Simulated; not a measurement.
# What PBE and CCSD(T) cost for LiGeH2O

LiGeH2O has 5 atoms, and is taken here as neutral and with spin multiplicity 2. A run at the CCSD(T)/def2-TZVPP level (126 basis functions) finished in 71 s, on 2 threads of an Arm Neoverse V1. Every run below took under five minutes.

Neighbour distances: Ge–O 1.73 Å, Li–O 1.64 Å, Li–H 1.98 Å, H–H 0.75 Å. Single points, computed with an electronic-structure code. Settings: def2-TZVPP (126 functions); unrestricted. Hardware for each run: 2 threads of an Arm Neoverse V1.

| Method | Energy (hartree) | Correlation energy (hartree) | Wall time | Notes |
| --- | --- | --- | --- | --- |
| PBE-D4 | −2160.56879 | – | 9.5 s |  |
| r²SCAN-D4 | −2160.93042 | – | 30 s |  |
| B3LYP-D4 | −2161.05010 | – | 19 s |  |
| PBE0-D4 | −2160.61705 | – | 12 s |  |
| ωB97M-V | −2160.83344 | – | 59 s |  |
| CCSD(T) | −2159.43618 | −0.55560 | 71 s | 10 frozen orbitals |

No ratio to PBE-D4 is drawn for the higher levels, because of different settings or searches for a lower state.

The CCSD(T) run was launched with `dft run in.yaml --threads 2 --pin off --events-out ev --progress --plain --max-ram 4352MiB`.

Each time is the wall time of a single run on a host shared with other jobs, which makes it rough. The program was a development build of December 2026, and later builds may differ in speed. Unless noted, its times include a search for a lower state from other starts. The results hold for the settings shown, and need not be converged.
